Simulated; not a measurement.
What LDA and CCSD(T) cost for GaB2SiH7O

GaB2SiH7O (SMILES BB[O][GaH][SiH3]) has 12 atoms, and is taken here as neutral and with spin multiplicity 1. A run at the CCSD(T)/def2-TZVPP level (281 basis functions) needed 5.7 min, on 4 threads of an Arm Neoverse V2. Every run below took under ten minutes.

Neighbour distances include: Ga–Si 2.41 Å, Ga–O 1.82 Å, B–O 1.35 Å, B–B 1.67 Å. Single points, run with an electronic-structure code. Each one ran with 4 threads of an Arm Neoverse V2.

Method      Basis                       Energy (hartree)  Correlation energy (hartree)  HOMO–LUMO gap (eV)  Dipole (D)  Wall time  Notes
LDA         def2-TZVPP (281 functions)  −2338.18756       –                             2.91                –           1.8 s
revPBE-D4   def2-TZVPP (281 functions)  −2343.32650       –                             3.11                –           3.2 s
B97M-V      def2-TZVPP (281 functions)  −2343.10794       –                             3.45                –           14 s
r²SCAN-D4   def2-TZVPP (281 functions)  −2343.43509       –                             3.50                1.81        7.5 s      also forces
HSE06-D4    def2-TZVPP (281 functions)  −2343.00194       –                             4.37                –           5.0 s
PBE0-D4     def2-TZVPP (281 functions)  −2343.01750       –                             5.14                –           4.9 s
r²SCAN0-D4  def2-TZVPP (281 functions)  −2343.39320       –                             5.43                –           8.5 s
B2PLYP      def2-TZVPP (281 functions)  −2342.95581       –                             –                   –           8.5 s      17 frozen orbitals
MP2         def2-TZVPD (274 functions)  −2341.33692       −0.77046                      –                   –           17 s       17 frozen orbitals; also forces
RPA@PBE     def2-TZVPP (281 functions)  −2341.85045       −1.35847                      –                   –           8.0 s      17 frozen orbitals
CCSD(T)     def2-TZVPP (281 functions)  −2341.44108       −0.86707                      –                   –           5.7 min    17 frozen orbitals

On like hardware and at like settings, B2PLYP/def2-TZVPP took about 4.7 times as long as LDA/def2-TZVPP, RPA@PBE/def2-TZVPP about 4.5 times and CCSD(T)/def2-TZVPP about 190 times. No ratio to LDA/def2-TZVPP is drawn for r²SCAN-D4/def2-TZVPP or MP2/def2-TZVPD, since the runs differ in settings.

The CCSD(T)/def2-TZVPP run was launched with:
    dft run in.yaml --threads 4 --pin off --events-out ev --progress --plain --max-ram 10444MiB

Each time is the wall time of a single run on a host shared with other jobs, which makes it rough. The times of the program are those of a development build of December 2026. Unless noted, its times include a search for a lower state from other starts. Results belong to these settings; their convergence is not shown here.
